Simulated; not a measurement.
# CH5IInP: results and run times by method

CH5IInP has 9 atoms, and is taken here as neutral and with spin multiplicity 1. A run at the CCSD(T)/def2-TZVPP level (243 basis functions) took 5.1 min, on 4 threads of an Arm Neoverse V1.

Neighbour distances include: In–I 3.24 Å, In–P 2.49 Å, C–I 2.16 Å, In–C 2.17 Å. Single points, run with an electronic-structure code. Settings: core potential. Each one ran with 4 threads of an Arm Neoverse V1.

| Method | Basis | Energy (hartree) | Correlation energy (hartree) | HOMO–LUMO gap (eV) | Dipole (D) | Wall time | Notes |
| --- | --- | --- | --- | --- | --- | --- | --- |
| LDA | def2-TZVPP (243 functions) | −867.93529 | – | 3.45 | – | 1.6 s |  |
| BLYP-D4 | def2-TZVPP (243 functions) | −870.21315 | – | 3.43 | – | 2.7 s |  |
| B97M-V | def2-TZVPP (243 functions) | −870.22989 | – | 3.87 | – | 12 s |  |
| r²SCAN-D4 | def2-TZVPP (243 functions) | −870.46464 | – | 3.94 | 2.06 | 6.0 s | also forces |
| HSE06-D4 | def2-TZVPP (243 functions) | −870.15475 | – | 4.54 | – | 4.2 s |  |
| PBE0-D4 | def2-TZVPP (243 functions) | −870.16766 | – | 5.29 | – | 3.9 s |  |
| ωB97X-V | def2-TZVPP (243 functions) | −870.22849 | – | 9.21 | – | 11 s |  |
| B2PLYP | def2-TZVPP (243 functions) | −869.77881 | – | – | – | 8.0 s | 14 frozen orbitals |
| MP2 | def2-QZVPP (441 functions) | −868.92458 | −1.50951 | – | – | 22 s | 14 frozen orbitals |
| RPA@PBE | def2-TZVPP (243 functions) | −868.96904 | −1.62691 | – | – | 7.5 s | 14 frozen orbitals |
| CCSD(T) | def2-TZVPP (243 functions) | −868.56302 | −1.16220 | – | – | 5.1 min | 14 frozen orbitals |

With matching settings and hardware, B2PLYP/def2-TZVPP took about 5.2 times as long as LDA/def2-TZVPP, RPA@PBE/def2-TZVPP about 4.8 times and CCSD(T)/def2-TZVPP about 200 times. No ratio to LDA/def2-TZVPP is drawn for r²SCAN-D4/def2-TZVPP or MP2/def2-QZVPP, since the runs differ in settings.

The CCSD(T)/def2-TZVPP run was launched with `dft run in.yaml --threads 4 --pin off --events-out ev --progress --plain --max-ram 10444MiB`.

Times are wall-clock times, each measured once on a host shared with other jobs, which makes it rough. The times of the program are those of a development build of December 2026. Unless noted, its times include a search for a lower state from other starts. The results hold for the settings shown, and need not be converged.
